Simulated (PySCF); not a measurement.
# What B97-D and PBE0 cost for C6H8F2O

C6H8F2O (SMILES FC(F)C12CCOC1C2) has 17 atoms, and is taken here as neutral and with spin multiplicity 1. An NMR calculation at the PBE0/pcSseg-1 level (193 basis functions) took 43 s in PySCF, on 1 thread of an Intel Xeon at 2.7 GHz.

Neighbour distances: C–F 1.35 to 1.36 Å, C–O 1.39 to 1.42 Å, C–C 1.50 to 1.54 Å, C–H 1.08 to 1.10 Å. NMR calculations, computed with PySCF 2.14.0 (with in-house routines). Settings: pcSseg-1 (193 functions); density fitting; continuum solvent, water. Hardware for each run: 1 thread of an Intel Xeon at 2.7 GHz.

| Method | Mean C shielding (ppm) | Mean H shielding (ppm) | HOMO–LUMO gap (eV) | Wall time |
| --- | --- | --- | --- | --- |
| B97-D | 124.9 | 28.53 | 6.56 | 46 s |
| PBE0 | 131.6 | 28.45 | 8.74 | 43 s |

With matching settings and hardware, PBE0 took about as long as B97-D.

Each time is the wall time of a single run on a shared host, where other jobs can slow it. Results belong to these settings; their convergence is not shown here.
